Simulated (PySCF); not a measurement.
# Timings for C2H5S2: M06-2X, PBE0 and more

C2H5S2 (SMILES C[S+]1CS1) has 9 atoms, and is taken here with a charge of +1 and with spin multiplicity 1. A run at the PBE0-D3(BJ)/def2-TZVP level (166 basis functions) finished in 4.4 s in PySCF, on 1 thread of an Arm Neoverse V1. Every run below took under a minute.

Neighbour distances: S–S 2.07 Å, C–S 1.79 to 1.81 Å, C–H 1.10 Å. Single points, run with PySCF 2.14.0 (with in-house routines). Settings: def2-TZVP (166 functions); density fitting.

| Method | Energy (hartree) | HOMO–LUMO gap (eV) | Wall time | Hardware |
| --- | --- | --- | --- | --- |
| M06-2X | −875.28214 | 7.52 | 11 s | 1 thread, Arm Neoverse V1 |
| PBE0-D3(BJ) | −874.99451 | 5.31 | 4.4 s | 1 thread, Arm Neoverse V1 |
| ωB97X-D3(BJ) | −875.42864 | 9.94 | 3.5 s | 1 thread, AMD EPYC 9R45 (Zen 5) |

No ratio to M06-2X is drawn for PBE0-D3(BJ) or ωB97X-D3(BJ), since the runs differ in hardware or settings.

Each time is the wall time of a single run on a shared host, where other jobs can slow it. Results belong to these settings; their convergence is not shown here.
